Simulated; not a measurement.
The cost of calculations on C4H9GaO

C4H9GaO has 15 atoms, and is taken here as neutral and with spin multiplicity 1. A run at the r²SCAN-D4/def2-SVP level (147 basis functions) needed 11 s, on 2 threads of an AMD EPYC (Zen 3). Every run below took under a minute.

Neighbour distances include: Ga–O 2.12 Å, Ga–C 2.02 to 2.06 Å, C–O 1.48 Å, C–C 1.33 to 1.48 Å. Single points, run with an electronic-structure code. Each one ran with 2 threads of an AMD EPYC (Zen 3).

Method     Basis                     Energy (hartree)  HOMO–LUMO gap (eV)  Wall time  Notes
r²SCAN-D4  def2-SVP (147 functions)  −2157.28902       4.73                11 s       no search from other starts
HF         STO-3G (52 functions)     −2129.50088       –                   2.5 s

No ratio is drawn from the two times, since the runs differ in settings.

The r²SCAN-D4/def2-SVP run was launched with:
    dft run input.yaml --threads 2 --pin off --max-ram 5220MiB --events-out events.jsonl --progress --plain --runs-dir runs

Times are wall-clock times, each measured once on a shared host, where other jobs can slow it. The times of the program are those of a development build of December 2026. Unless noted, its times include a search for a lower state from other starts. The results hold for the settings shown, and need not be converged.
